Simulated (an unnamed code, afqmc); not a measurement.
# What PBE and CCSDT(Q) cost for SiHSe

SiHSe has 3 atoms, and is taken here as neutral and with spin multiplicity 4, which need not be its ground state. A run at the CCSDT(Q)/cc-pVDZ level (50 basis functions) finished in 55 s in the unnamed code, on 1 thread of an AMD EPYC.

Neighbour distances: Si–Se 2.31 Å, Si–H 1.50 Å. Single points, computed with the unnamed code.

| Method | Basis | Energy (hartree) | Correlation energy (hartree) | Wall time | Hardware | Notes |
| --- | --- | --- | --- | --- | --- | --- |
| PBE | cc-pVDZ (50 functions) | −2690.99741 | – | 11 s | 1 thread, AMD EPYC | unrestricted |
| r²SCAN | cc-pVDZ (50 functions) | −2691.47189 | – | 31 s | 1 thread, AMD EPYC | unrestricted |
| HF | cc-pVDZ (50 functions) | −2689.26373 | – | 8.0 s | 1 thread, AMD EPYC | unrestricted |
| B3LYP | cc-pVDZ (50 functions) | −2691.55995 | – | 22 s | 1 thread, AMD EPYC | unrestricted |
| PBE0 | cc-pVDZ (50 functions) | −2691.10346 | – | 12 s | 1 thread, AMD EPYC | unrestricted |
| ωB97M-V | cc-pVDZ (50 functions) | −2691.34415 | – | 76 s | 1 thread, AMD EPYC | unrestricted |
| B2PLYP | cc-pVDZ (50 functions) | −2690.95188 | – | 15 s | 1 thread, AMD EPYC | 19 frozen orbitals; unrestricted |
| RPA@PBE | cc-pVDZ (50 functions) | −2689.54531 | −0.30772 | 18 s | 1 thread, AMD EPYC | 19 frozen orbitals; unrestricted |
| CCSD(T) | cc-pVDZ (50 functions) | −2689.45072 | −0.18699 | 20 s | 1 thread, AMD EPYC | 19 frozen orbitals; unrestricted |
| CCSD(T) | def2-TZVPP (104 functions) | −2689.54682 | −0.25098 | 16 s | 1 × NVIDIA H100 + 2 threads, AMD EPYC 7R13 (Zen 3) | 19 frozen orbitals; restricted open-shell |
| CCSDT(Q) | cc-pVDZ (50 functions) | −2689.45227 | −0.18853 | 55 s | 1 thread, AMD EPYC | 19 frozen orbitals; unrestricted |

No ratio to PBE/cc-pVDZ is drawn for the higher levels, because of different hardware or settings or searches for a lower state. CCSDT(Q)/cc-pVDZ lies 1.55 millihartree below CCSD(T)/cc-pVDZ. A busy host probably lengthened the run of B2PLYP/cc-pVDZ.

Another geometry was used too. Neighbour distances: Si–H 1.50 Å. No bond of normal length joins SiH and Se, which come within 5.14 Å. The geometry need not be a minimum. Single point, run with afqmc (an in-house AFQMC program). Settings: cc-pVDZ (50 functions); unrestricted; 11 correlated electrons; integrals made beforehand; AFQMC/HF (phaseless, with the HF trial state; statistical error 1.35 millihartree). Result: energy −2689.40120 hartree.

Another geometry was used too. Neighbour distances: Si–Se 2.31 Å, Si–H 1.48 Å. The geometry need not be a minimum. Single points, computed with the unnamed code. Each one ran with 1 thread of an AMD EPYC.

| Method | Basis | Energy (hartree) | Correlation energy (hartree) | Wall time | Notes |
| --- | --- | --- | --- | --- | --- |
| PBE | cc-pVDZ (50 functions) | −2690.99695 | – | 11 s | unrestricted |
| MP2 | def2-SVP (55 functions) | −2689.17261 | −0.27458 | 25 s | 14 frozen orbitals; restricted open-shell; also forces |

No cost ratio is given, since the runs differ in settings. A busy host probably lengthened the runs of PBE/cc-pVDZ and MP2/def2-SVP.

The CCSDT(Q)/cc-pVDZ run was launched with `dft run in.yaml --threads 1 --pin off --events-out ev --progress --plain --max-ram 2393MiB`.

Times are wall-clock times, each measured once on a host shared with other jobs, which makes it rough. Other jobs may have used the GPU too. The unnamed code was a development build of December 2026, and later builds may differ in speed. Unless noted, its times include a search for a lower state from other starts. Results belong to these settings; their convergence is not shown here.
